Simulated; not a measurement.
# What MP2 and CCSD(T) cost for CHFGaGe

CHFGaGe (SMILES [F][Ga]1[CH]=[Ge-]1) has 5 atoms, and is taken here with a charge of −1 and with spin multiplicity 1. A run at the CCSD(T)/def2-SVPD level (127 basis functions) finished in 26 s, on 2 threads of an Arm Neoverse V1.

Neighbour distances include: Ga–Ge 2.42 Å, Ga–F 1.83 Å, Ge–C 1.91 Å, Ga–C 1.92 Å. Single points, computed with an electronic-structure code. Hardware for each run: 2 threads of an Arm Neoverse V1.

| Method | Basis | Energy (hartree) | Correlation energy (hartree) | Wall time | Notes |
| --- | --- | --- | --- | --- | --- |
| MP2 | def2-TZVPPD (202 functions) | −4137.45594 | −0.89614 | 6.6 s | 20 frozen orbitals |
| CCSD(T) | def2-SVPD (127 functions) | −4136.69845 | −0.81175 | 26 s | 20 frozen orbitals |

No ratio is drawn from the two times, since the runs differ in settings.

The CCSD(T)/def2-SVPD run was launched with `dft run input.yaml --threads 2 --pin off --max-ram 4350MiB --events-out events.jsonl --progress --plain --runs-dir runs`.

Times are wall-clock times, each measured once on a host shared with other jobs, which makes it rough. The times of the program are those of a development build of December 2026. Unless noted, its times include a search for a lower state from other starts. Results belong to these settings; their convergence is not shown here.
